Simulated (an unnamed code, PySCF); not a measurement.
# C8H10 at 4 levels of theory: results, times and hardware

C8H10 (SMILES C=CC1=CCCC=C1) has 18 atoms, and is taken here as neutral and with spin multiplicity 1. A run at the CCSD(T)/def2-SVP level (162 basis functions) took 2.7 min in the unnamed code, on 2 threads of an Intel Xeon at 2.5 GHz (Skylake/Cascade Lake).

Neighbour distances: C–C 1.35 to 1.53 Å, C–H 1.09 to 1.11 Å. Single points, computed with the unnamed code. Hardware for each run: 2 threads of an Intel Xeon at 2.5 GHz (Skylake/Cascade Lake).

| Method | Basis | Energy (hartree) | Correlation energy (hartree) | Wall time | Notes |
| --- | --- | --- | --- | --- | --- |
| MP2 | def2-TZVPP (388 functions) | −310.12072 | −1.29477 | 69 s | 8 frozen orbitals |
| CCSD(T) | def2-SVP (162 functions) | −309.68003 | −1.18815 | 2.7 min | 8 frozen orbitals |

No ratio is drawn from the two times, since the runs differ in settings.

Another geometry was used too. Neighbour distances: C–C 1.33 to 1.53 Å, C–H 1.08 to 1.10 Å. Single point, computed with PySCF 2.14.0 (with in-house routines). Settings: def2-SVP (162 functions); density fitting; continuum solvent, chloroform; PBE0 on 1 thread of an Arm Neoverse N1. Result: energy −310.21811 hartree, HOMO–LUMO gap 4.80 eV, dipole 0.84 D.

Neighbour distances: C–C 1.33 to 1.53 Å, C–H 1.08 to 1.10 Å. Single point, run with the unnamed code. Settings: def2-SVP (162 functions); no search from other starts. r²SCAN-D4 took 7.5 s on 2 threads of an Intel Xeon at 2.5 GHz (Skylake/Cascade Lake). Result: energy −310.40195 hartree, HOMO–LUMO gap 3.50 eV.

The CCSD(T)/def2-SVP run was launched with `dft run input.yaml --threads 2 --pin off --max-ram 5220MiB --events-out events.jsonl --progress --plain --runs-dir runs`.

Times are wall-clock times, each measured once on a host shared with other jobs, which makes it rough. The times of the unnamed code are those of a development build of December 2026. Unless noted, its times include a search for a lower state from other starts. The results hold for the settings shown, and need not be converged.
